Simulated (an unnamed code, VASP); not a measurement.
# The cost of calculations on Pt4Ag

The system is a slab of composition Pt4Ag. A run at the r²SCAN level (5 atoms, 12×12×1 k mesh) finished in 33 min in VASP, with 1 MPI rank on an Intel Xeon Platinum 8259CL (Cascade Lake).

Starting cell: 5 atoms, edges of 2.775, 2.775 and 26.062 Å, angles of 90°, 90° and 60°. Relaxation of the atoms, computed with the unnamed code. Further output: fields on a grid. Settings: plane waves to 420 eV with PAW; a 10×10×1 k mesh; no spin polarisation; PBE. Result: no gap.

Another structure of this composition: 5 atoms, edges of 2.786, 2.786 and 25.825 Å, angles of 90°, 90° and 120°. Single point with forces and stress, computed with VASP 6.6.1. Settings: plane waves to 520 eV with PAW (Ag, Pt); a 12×12×1 k mesh; no spin polarisation. r²SCAN took 33 min with 1 MPI rank on an Intel Xeon Platinum 8259CL (Cascade Lake). Result: no gap, largest force 0.117 eV/Å.

The time of r²SCAN includes a first step with PBE, which took 5.5 min.

Each step of the r²SCAN run was launched with `mpirun -np 1 vasp_std > vasp.out`.

Times are wall-clock times, each measured once on a shared host, where other jobs can slow it. The unnamed code was a development build of December 2026. The results hold for the settings shown, and need not be converged.
